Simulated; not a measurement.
C6H6N4Ni at 9 levels of theory: results, times and hardware

C6H6N4Ni has 17 atoms, and is taken here as neutral and with spin multiplicity 1. A run at the CCSD(T)/def2-TZVP level (391 basis functions) finished in 37 s, on one NVIDIA H100 GPU and 2 threads of an AMD EPYC 7R13 (Zen 3), building on an earlier run.

Neighbour distances: Ni–C 1.81 to 1.87 Å, C–N 1.18 to 1.41 Å, C–H 1.11 Å. Single points, run with an electronic-structure code. Settings: no search from other starts.

Method      Basis                      Energy (hartree)  Correlation energy (hartree)  HOMO–LUMO gap (eV)  Dipole (D)  Wall time  Hardware                                            Notes
PBE-D4      def2-TZVP (391 functions)  −1958.99089       –                             3.19                –           3.3 s      1 × NVIDIA H100 + 2 threads, AMD EPYC 7R13 (Zen 3)  started from an earlier run
r²SCAN-D4   def2-TZVP (391 functions)  −1959.47931       –                             3.51                0.05        5.5 s      1 × NVIDIA H100 + 2 threads, AMD EPYC 7R13 (Zen 3)  started from an earlier run; also forces
HF          def2-TZVP (391 functions)  −1955.40261       –                             12.65               –           3.7 s      1 × NVIDIA H100 + 2 threads, AMD EPYC 7R13 (Zen 3)  started from an earlier run
B3LYP-D4    6-31G (129 functions)      −1959.25510       –                             4.91                –           4.7 s      2 threads, AMD EPYC 7R13 (Zen 3)
PBE0        6-31G (129 functions)      −1958.39843       –                             –                   –           5.0 s      2 threads, AMD EPYC 7R13 (Zen 3)
r²SCAN0-D4  def2-TZVP (391 functions)  −1959.32085       –                             6.03                –           5.0 s      1 × NVIDIA H100 + 2 threads, AMD EPYC 7R13 (Zen 3)  started from an earlier run
PBE-QIDH    def2-TZVP (391 functions)  −1958.67812       –                             –                   –           7.0 s      1 × NVIDIA H100 + 2 threads, AMD EPYC 7R13 (Zen 3)  15 frozen orbitals; started from an earlier run
RPA@PBE     def2-TZVP (391 functions)  −1958.76997       −3.60340                      –                   –           4.2 s      1 × NVIDIA H100 + 2 threads, AMD EPYC 7R13 (Zen 3)  15 frozen orbitals; started from an earlier run
CCSD(T)     def2-TZVP (391 functions)  −1957.88177       −2.47914                      –                   –           37 s       1 × NVIDIA H100 + 2 threads, AMD EPYC 7R13 (Zen 3)  15 frozen orbitals; started from an earlier run

No ratio to PBE-D4/def2-TZVP is drawn for the higher levels, because of different hardware or settings or a start from an earlier run.

The CCSD(T)/def2-TZVP run was launched with:
    dft run in.yaml --threads 2 --pin off --events-out ev --progress --plain --max-ram 22528MiB --backend cuda --devices 0, --max-vram 18GiB

Each time is the wall time of a single run on a shared host, where other jobs can slow it. Other jobs may have used the GPU too. The program was a development build of December 2026, and later builds may differ in speed. The results hold for the settings shown, and need not be converged.
